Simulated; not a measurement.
# C3H13BO7Si at 10 levels of theory: results, times and hardware

C3H13BO7Si has 25 atoms, and is taken here as neutral and with spin multiplicity 1. A run at the CCSD(T)/def2-TZVP level (440 basis functions) took 42 s, on one NVIDIA H100 GPU and 4 threads of an AMD EPYC 7R13 (Zen 3). Every run below took under a minute.

Neighbour distances include: Si–O 1.63 to 1.69 Å, C–O 1.39 to 1.40 Å, B–O 1.39 to 1.56 Å, O–H 0.96 to 1.17 Å. The geometry comes from a search for a transition state. Single points, computed with an electronic-structure code. Each one ran with one NVIDIA H100 GPU and 4 threads of an AMD EPYC 7R13 (Zen 3).

| Method | Basis | Energy (hartree) | Dipole (D) | Wall time | Notes |
| --- | --- | --- | --- | --- | --- |
| LDA | def2-TZVPP | −957.37680 | 1.68 | 2.4 s | also forces |
| PBE-D4 | def2-TZVPP | −962.77340 | 1.58 | 2.5 s | also forces |
| B97M-V | def2-TZVPP | −963.44578 | 1.51 | 3.5 s | also forces |
| r²SCAN-D4 | def2-TZVPP | −963.31059 | 1.62 | 2.8 s | also forces |
| B3LYP-D4 | def2-TZVPP | −963.73507 | 1.70 | 3.0 s | also forces |
| PBE0-D4 | def2-TZVPP | −962.82303 | 1.67 | 2.7 s | also forces |
| ωB97M-V | def2-TZVPP | −963.43036 | 1.69 | 4.2 s | also forces |
| B2PLYP | def2-TZVPP | −963.08022 | – | 3.5 s |  |
| MP2 | def2-TZVPP | −961.87439 | – | 2.3 s |  |
| CCSD(T) | def2-TZVP (440 functions) | −961.97217 | – | 42 s |  |

No ratio to PBE-D4/def2-TZVPP is drawn for the higher levels, because of different settings or a GPU on a shared host.

Each time is the wall time of a single run on a host shared with other jobs, which makes it rough. Other jobs may have used the GPU too. The program was a development build of December 2026, and later builds may differ in speed. Unless noted, its times include a search for a lower state from other starts. The results hold for the settings shown, and need not be converged.
